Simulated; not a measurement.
What PBE and B3LYP cost for Si2H7OCl

Si2H7OCl has 11 atoms, and is taken here as neutral and with spin multiplicity 1. A geometry optimisation at the B3LYP-D4/def2-SVP level (103 basis functions) needed 72 s, on 2 threads of an Intel Xeon at 2.5 GHz (Skylake/Cascade Lake). Every run below took under five minutes.

Neighbour distances at the start: Si–Cl 2.11 Å, Si–O 1.66 Å, Si–H 1.47 to 1.50 Å, O–H 0.96 Å. No bond of normal length joins SiH3OCl and SiH4, which come within 2.49 Å. Geometry optimisation, computed with an electronic-structure code. Settings: def2-SVP (103 functions). B3LYP-D4 took 72 s on 2 threads of an Intel Xeon at 2.5 GHz (Skylake/Cascade Lake). Result: energy −1118.36564 hartree, dipole 1.50 D.

Neighbour distances at the start: Si–Cl 2.12 Å, Si–O 1.67 Å, Si–H 1.48 to 1.51 Å, O–H 0.98 Å. No bond of normal length joins SiH3OCl and SiH4, which come within 2.54 Å. Geometry optimisation, computed with an electronic-structure code. Settings: def2-SVP (103 functions). PBE-D4 took 45 s on 2 threads of an Arm Neoverse V1. Result: energy −1117.71084 hartree, dipole 1.81 D.

The B3LYP-D4 run was launched with:
    dft run input.yaml --threads 2 --pin off --max-ram 3072MiB --backend cpu --events-out ev --progress --plain --runs-dir out

Each time is the wall time of a single run on a host shared with other jobs, which makes it rough. The times of the program are those of a development build of December 2026. Unless noted, its times include a search for a lower state from other starts. Results belong to these settings; their convergence is not shown here.
